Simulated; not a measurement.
C3H10Ge at 2 levels of theory: results, times and hardware

C3H10Ge has 14 atoms, and is taken here with a charge of −1 and with spin multiplicity 2. A run at the BHLYP-D4/aug-cc-pVDZ level (195 basis functions) finished in 29 s, on 4 threads of an Intel Xeon at 2.8 GHz. Every run below took under a minute.

Neighbour distances: Ge–C 1.96 Å, C–C 1.52 Å, Ge–H 1.54 Å, C–H 1.09 to 1.10 Å. Single points, computed with an electronic-structure code. Settings: unrestricted. Hardware for each run: 4 threads of an Intel Xeon at 2.8 GHz.

Method    Basis                         Energy (hartree)  Wall time  Notes
HF        x2c-TZVPPall (281 functions)  −2216.48654       23 s
BHLYP-D4  aug-cc-pVDZ (195 functions)   −2197.19469       29 s       density fitting; also forces

No cost ratio is given, since the runs differ in settings.

The BHLYP-D4/aug-cc-pVDZ run was launched with:
    dft run in.yaml --threads 4 --pin off --events-out ev --progress --plain --max-ram 10444MiB

Each time is the wall time of a single run on a host shared with other jobs, which makes it rough. The program was a development build of December 2026, and later builds may differ in speed. Unless noted, its times include a search for a lower state from other starts. The results hold for the settings shown, and need not be converged.
